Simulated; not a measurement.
Timings for CH7MgNSi: HF and r²SCAN

CH7MgNSi (SMILES C[SiH]=[NH+][MgH2-]) has 11 atoms, and is taken here as neutral and with spin multiplicity 1. A run at the r²SCAN-D4/def2-SVP level (99 basis functions) took 2.1 s, on 2 threads of an Arm Neoverse V1. Every run below took under ten seconds.

Neighbour distances include: Si–N 1.62 Å, Si–C 1.89 Å, Mg–N 2.33 Å, Si–H 1.46 Å. Single points, run with an electronic-structure code. Each one ran with 2 threads of an Arm Neoverse V1.

Method     Basis                    Energy (hartree)  Wall time  Notes
r²SCAN-D4  def2-SVP (99 functions)  −586.25134        2.1 s      no search from other starts
HF         STO-3G (35 functions)    −577.82993        0.14 s

No cost ratio is given, since the runs differ in settings.

The r²SCAN-D4/def2-SVP run was launched with:
    dft run input.yaml --threads 2 --pin off --max-ram 4350MiB --events-out events.jsonl --progress --plain --runs-dir runs

Times are wall-clock times, each measured once on a host shared with other jobs, which makes it rough. The times of the program are those of a development build of December 2026. Unless noted, its times include a search for a lower state from other starts. The results hold for the settings shown, and need not be converged.
